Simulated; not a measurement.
# The cost of calculations on BN3H4

BN3H4 (SMILES NB1NN1) has 8 atoms, and is taken here as neutral and with spin multiplicity 3, which need not be its ground state. A run at the PBE0/def2-TZVPD level (184 basis functions) needed 48 s, on 1 thread of an Intel Xeon at 2.5 GHz (Skylake/Cascade Lake). Every run below took under a minute.

Neighbour distances: N–N 1.61 Å, B–N 1.39 to 1.44 Å, N–H 1.02 to 1.03 Å. Single point, computed with an electronic-structure code. Settings: def2-TZVPD (184 functions); unrestricted. PBE0 took 48 s on 1 thread of an Intel Xeon at 2.5 GHz (Skylake/Cascade Lake). Result: energy −191.17911 hartree.

Another geometry was used too. Neighbour distances: N–N 1.51 Å, B–N 1.38 to 1.42 Å, N–H 1.00 to 1.01 Å. Single point, computed with an electronic-structure code. Settings: def2-SVP (76 functions); unrestricted; no search from other starts. r²SCAN-D4 took 12 s on 1 thread of an Intel Xeon at 2.5 GHz (Skylake/Cascade Lake). Result: energy −191.04854 hartree.

A busy host probably lengthened the run of r²SCAN-D4.

The PBE0/def2-TZVPD run was launched with `dft run input.yaml --threads 1 --pin off --max-ram 2610MiB --events-out events.jsonl --progress --plain --runs-dir runs`.

Each time is the wall time of a single run on a shared host, where other jobs can slow it. The times of the program are those of a development build of December 2026. Unless noted, its times include a search for a lower state from other starts. Results belong to these settings; their convergence is not shown here.
